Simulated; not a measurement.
# C4H7O at 7 levels of theory: results, times and hardware

C4H7O (SMILES C=CCC[O]) has 12 atoms, and is taken here as neutral and with spin multiplicity 2. A run at the PBE0-D4/def2-SVPD level (159 basis functions) finished in 2.3 s, on 8 threads of an Intel Xeon 6975P-C (Granite Rapids). Every run below took under a minute.

Neighbour distances: C–O 1.36 Å, C–C 1.33 to 1.52 Å, C–H 1.08 to 1.11 Å. Single points, computed with an electronic-structure code. Settings: unrestricted. Each one ran with 8 threads of an Intel Xeon 6975P-C (Granite Rapids).

| Method | Basis | Energy (hartree) | Wall time | Notes |
| --- | --- | --- | --- | --- |
| LDA | def2-TZVPPD | −229.82939 | 2.0 s |  |
| PBE-D4 | def2-TZVPPD | −231.56403 | 2.9 s |  |
| r²SCAN-D4 | def2-TZVPPD | −231.72076 | 6.6 s |  |
| B3LYP-D4 | def2-TZVPPD | −231.87409 | 6.1 s |  |
| PBE0-D4 | def2-SVPD (159 functions) | −231.33803 | 2.3 s |  |
| ωB97M-V | def2-TZVPPD | −231.74597 | 14 s |  |
| B2PLYP | def2-TZVPPD | −231.65400 | 11 s | 5 frozen orbitals |

No ratio to PBE-D4/def2-TZVPPD is drawn for the higher levels, because of different settings or searches for a lower state.

The PBE0-D4/def2-SVPD run was launched with `dft run input.yaml --threads 8 --pin off --max-ram 22528MiB --backend cpu --events-out ev --progress --plain --runs-dir out`.

Each time is the wall time of a single run on a shared host, where other jobs can slow it. The times of the program are those of a development build of December 2026. Unless noted, its times include a search for a lower state from other starts. Results belong to these settings; their convergence is not shown here.
